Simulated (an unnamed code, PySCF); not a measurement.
What PBE and CCSD(T) cost for SiH5F

SiH5F has 7 atoms, and is taken here as neutral and with spin multiplicity 1. A run at the CCSD(T)/def2-TZVPP level (143 basis functions) finished in 9.0 s in the unnamed code, on 2 threads of an Arm Neoverse V1.

Neighbour distances: Si–H 1.48 to 1.49 Å, F–H 0.93 Å. No bond of normal length joins SiH4 and HF, which come within 1.78 Å. Single points, run with the unnamed code. Hardware for each run: 2 threads of an Arm Neoverse V1.

Method     Basis                       Energy (hartree)  Correlation energy (hartree)  HOMO–LUMO gap (eV)  Wall time  Notes
LDA        def2-TZVPP (143 functions)  −390.51552        –                             –                   0.60 s
PBE-D4     def2-TZVPP (143 functions)  −392.12076        –                             –                   0.95 s
B97M-V     def2-TZVPP (143 functions)  −392.26422        –                             –                   4.1 s
r²SCAN-D4  def2-TZVPP (143 functions)  −392.30423        –                             –                   1.9 s
B3LYP-D4   def2-TZVPP (143 functions)  −392.41549        –                             –                   1.2 s
PBE0-D4    def2-TZVPP (143 functions)  −392.15504        –                             10.56               1.1 s
ωB97M-V    def2-TZVPP (143 functions)  −392.30978        –                             –                   4.2 s
PBE-QIDH   def2-TZVPP (143 functions)  −392.06002        –                             –                   1.9 s      6 frozen orbitals
MP2        def2-QZVPP (277 functions)  −391.78982        −0.45276                      –                   5.5 s      6 frozen orbitals
RPA@PBE    def2-TZVPP (143 functions)  −392.01383        −0.71961                      –                   1.9 s      6 frozen orbitals
CCSD(T)    def2-TZVPP (143 functions)  −391.78212        −0.45925                      –                   9.0 s      6 frozen orbitals

With matching settings and hardware, PBE-QIDH/def2-TZVPP took about 0.47 times as long as B97M-V/def2-TZVPP, RPA@PBE/def2-TZVPP about 0.45 times and CCSD(T)/def2-TZVPP about 2.2 times. A ratio under one can come from fewer iterations or a quieter host. No ratio to B97M-V/def2-TZVPP is drawn for MP2/def2-QZVPP, since the runs differ in settings.

Neighbour distances: Si–H 1.48 to 1.49 Å, F–H 0.93 Å. No bond of normal length joins SiH4 and HF, which come within 1.78 Å. Single points, run with PySCF 2.14.0. Settings: def2-TZVPP (143 functions); density fitting. Each run used 1 thread of an Intel Xeon at 2.3 GHz.

Method     Energy (hartree)  Correlation energy (hartree)  HOMO–LUMO gap (eV)  Dipole (D)  Notes
PBE-D4     −392.12083        –                             8.28                2.26
r²SCAN-D4  −392.30429        –                             9.13                2.29
B3LYP-D4   −392.41555        –                             10.10               2.31
B2PLYP     −392.19946        –                             –                   –           6 frozen orbitals
MP2        −391.73962        −0.41676                      –                   –           6 frozen orbitals
CCSD(T)    −391.78242        −0.45955                      –                   –           6 frozen orbitals

MP2 gives 91 % of the correlation energy of CCSD(T).

The CCSD(T)/def2-TZVPP (unnamed code) run was launched with:
    dft run in.yaml --threads 2 --pin off --events-out ev --progress --plain --max-ram 4352MiB

Each time is the wall time of a single run on a host shared with other jobs, which makes it rough. The times of the unnamed code are those of a development build of December 2026. Unless noted, its times include a search for a lower state from other starts. Results belong to these settings; their convergence is not shown here.
